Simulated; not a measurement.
# Timings for CHBClIn2: MP2 and CCSD(T)

CHBClIn2 has 6 atoms, and is taken here as neutral and with spin multiplicity 2. A run at the CCSD(T)/def2-SVP level (103 basis functions) finished in 61 s, on 2 threads of an Arm Neoverse V1.

Neighbour distances include: In–In 3.35 Å, In–C 2.34 Å, B–Cl 1.74 Å, B–C 1.35 Å. Single points, computed with an electronic-structure code. Settings: unrestricted; core potential. Each one ran with 2 threads of an Arm Neoverse V1.

| Method | Basis | Energy (hartree) | Correlation energy (hartree) | Wall time | Notes |
| --- | --- | --- | --- | --- | --- |
| MP2 | def2-TZVPP (218 functions) | −902.07357 | −0.97928 | 67 s | 15 frozen orbitals |
| CCSD(T) | def2-SVP (103 functions) | −901.40140 | −0.54226 | 61 s | 15 frozen orbitals |

No ratio is drawn from the two times, since the runs differ in settings.

The CCSD(T)/def2-SVP run was launched with `dft run input.yaml --threads 2 --pin off --max-ram 4350MiB --events-out events.jsonl --progress --plain --runs-dir runs`.

Each time is the wall time of a single run on a shared host, where other jobs can slow it. The times of the program are those of a development build of December 2026. Unless noted, its times include a search for a lower state from other starts. Results belong to these settings; their convergence is not shown here.
